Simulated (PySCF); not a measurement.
# What PBE and B3LYP cost for C3H2BBrF2

C3H2BBrF2 (SMILES FB(F)C1=CC1Br) has 9 atoms, and is taken here as neutral and with spin multiplicity 1. An NMR calculation at the B3LYP/pcSseg-1 level (153 basis functions) took 16 s in PySCF, on 1 thread of an Arm Neoverse V1. Every run below took under a minute.

Neighbour distances include: C–Br 1.95 Å, B–F 1.31 to 1.32 Å, C–C 1.31 to 1.49 Å, B–C 1.54 Å. NMR calculations, run with PySCF 2.14.0 (with in-house routines). Settings: pcSseg-1 (153 functions); density fitting. Each one ran with 1 thread of an Arm Neoverse V1.

| Method | Mean C shielding (ppm) | Mean H shielding (ppm) | HOMO–LUMO gap (eV) | Wall time |
| --- | --- | --- | --- | --- |
| KT2 | 82.9 | 24.73 | 3.38 | 21 s |
| PBE | 73.9 | 24.79 | 3.30 | 21 s |
| B3LYP | 72.3 | 24.95 | 5.03 | 16 s |
| WP04 | 65.4 | 25.26 | 4.49 | 16 s |
| mPW1PW91 | 77.0 | 24.84 | 5.52 | 16 s |

With matching settings and hardware, B3LYP took about 0.74 times as long as PBE. A ratio under one can come from fewer iterations or a quieter host.

Each time is the wall time of a single run on a host shared with other jobs, which makes it rough. The results hold for the settings shown, and need not be converged.
